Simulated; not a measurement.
# Timings for CH4BMgN: r²SCAN and PBE0

CH4BMgN (SMILES CB=[N][MgH]) has 8 atoms, and is taken here as neutral and with spin multiplicity 3, which need not be its ground state. A run at the PBE0/def2-TZVPD level (182 basis functions) took 3.7 min, on 2 threads of an Intel Xeon at 2.5 GHz (Skylake/Cascade Lake). Every run below took under five minutes.

Neighbour distances include: Mg–N 1.90 Å, B–N 1.26 Å, B–C 1.54 Å, Mg–H 1.69 Å. Single point, run with an electronic-structure code. Settings: def2-TZVPD (182 functions); unrestricted. PBE0 took 3.7 min on 2 threads of an Intel Xeon at 2.5 GHz (Skylake/Cascade Lake). Result: energy −319.82544 hartree.

Another geometry was used too. Neighbour distances include: Mg–N 1.88 Å, B–N 1.26 Å, B–C 1.55 Å, Mg–H 1.60 Å. Single point, run with an electronic-structure code. Settings: def2-SVP (80 functions); unrestricted; no search from other starts. r²SCAN-D4 took 4.2 s on 2 threads of an Intel Xeon at 2.5 GHz (Skylake/Cascade Lake). Result: energy −319.78973 hartree.

The PBE0/def2-TZVPD run was launched with `dft run input.yaml --threads 2 --pin off --max-ram 4350MiB --events-out events.jsonl --progress --plain --runs-dir runs`.

Each time is the wall time of a single run on a host shared with other jobs, which makes it rough. The times of the program are those of a development build of December 2026. Unless noted, its times include a search for a lower state from other starts. Results belong to these settings; their convergence is not shown here.
